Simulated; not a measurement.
The cost of calculations on BeC3

The system is a crystal of composition BeC3. A relaxation of cell and atoms at the r²SCAN level (4 atoms, 6×6×6 k mesh) took 6.7 s, on 1 thread of an Arm Neoverse V2. Every run below took under ten seconds.

Starting cell: 4 atoms, space group Pm-3m, edges of 3.094 Å, angles of 90°, 7.40 Å³ per atom. Relaxations of cell and atoms, computed with an electronic-structure code. Settings: a 6×6×6 k mesh; no spin polarisation.

Method  Basis        Relaxed volume (Å³/atom)  Gap (eV)  Wall time  Hardware
PBE     PAW, 420 eV  6.69                      none      5.1 s      1 thread, Arm Neoverse V1
r²SCAN  PAW, 500 eV  6.70                      none      6.7 s      1 thread, Arm Neoverse V2

No ratio is drawn from the two times, since the runs differ in hardware and settings.

The r²SCAN run was launched with:
    dft run input.yaml --threads 1 --pin off --max-ram 2560MiB --backend cpu --events-out ev --progress --plain --runs-dir out

Times are wall-clock times, each measured once on a shared host, where other jobs can slow it. The times of the program are those of a development build of December 2026. Results belong to these settings; their convergence is not shown here.
